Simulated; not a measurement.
# The cost of calculations on WH6O2

WH6O2 has 9 atoms, and is taken here as neutral and with spin multiplicity 1. A geometry optimisation at the B3LYP-D4/def2-SVP level (90 basis functions) finished in 33 s, on 2 threads of an Arm Neoverse V2. Every run below took under a minute.

Neighbour distances at the start: W–O 1.86 to 1.87 Å, W–H 1.69 Å, O–H 0.96 to 0.97 Å, H–H 0.72 Å. No bond of normal length joins WH4O2 and H2, which come within 2.91 Å. Geometry optimisation, run with an electronic-structure code. Settings: def2-SVP (90 functions); core potential. B3LYP-D4 took 33 s on 2 threads of an Arm Neoverse V2. Result: energy −221.05448 hartree, dipole 2.36 D.

Neighbour distances at the start: W–O 1.85 to 1.87 Å, W–H 1.69 Å, O–H 0.94 Å, H–H 0.71 Å. No bond of normal length joins WH4O2 and H2, which come within 2.48 Å. Geometry optimisation, computed with an electronic-structure code. Settings: def2-SVP (90 functions); core potential. HF took 32 s on 1 thread of an Arm Neoverse V2. Result: energy −219.44330 hartree, dipole 3.82 D.

The B3LYP-D4 run was launched with `dft run input.yaml --threads 2 --pin off --max-ram 3072MiB --backend cpu --events-out ev --progress --plain --runs-dir out`.

Times are wall-clock times, each measured once on a host shared with other jobs, which makes it rough. The times of the program are those of a development build of December 2026. Unless noted, its times include a search for a lower state from other starts. Results belong to these settings; their convergence is not shown here.
